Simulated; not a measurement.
# How long does CCSD(T) take for C6H3ClN2?

C6H3ClN2 (SMILES N#Cc1ccnc(Cl)c1) has 12 atoms, and is taken here as neutral and with spin multiplicity 1. A run at the CCSD(T)/def2-SVP level (145 basis functions) took 33 s, on 4 threads of an Arm Neoverse V1. Every run below took under a minute.

Neighbour distances: C–Cl 1.73 Å, C–N 1.16 to 1.33 Å, C–C 1.39 to 1.43 Å, C–H 1.09 Å. Single points, run with an electronic-structure code. Each run used 4 threads of an Arm Neoverse V1.

| Method | Basis | Energy (hartree) | Correlation energy (hartree) | Wall time | Notes |
| --- | --- | --- | --- | --- | --- |
| MP2 | def2-TZVPP (332 functions) | −798.96039 | −1.49010 | 13 s | 13 frozen orbitals |
| CCSD(T) | def2-SVP (145 functions) | −798.22805 | −1.29740 | 33 s | 13 frozen orbitals |

No cost ratio is given, since the runs differ in settings.

Another geometry was used too. Neighbour distances: C–Cl 1.72 Å, C–N 1.14 to 1.32 Å, C–C 1.38 to 1.42 Å, C–H 1.08 Å. Single point, run with an electronic-structure code. Settings: def2-SVP (145 functions); no search from other starts. r²SCAN-D4 took 2.0 s on 4 threads of an Arm Neoverse V1. Result: energy −799.50757 hartree.

The CCSD(T)/def2-SVP run was launched with `dft run input.yaml --threads 4 --pin off --max-ram 7830MiB --events-out events.jsonl --progress --plain --runs-dir runs`.

Times are wall-clock times, each measured once on a shared host, where other jobs can slow it. The program was a development build of December 2026, and later builds may differ in speed. Unless noted, its times include a search for a lower state from other starts. Results belong to these settings; their convergence is not shown here.
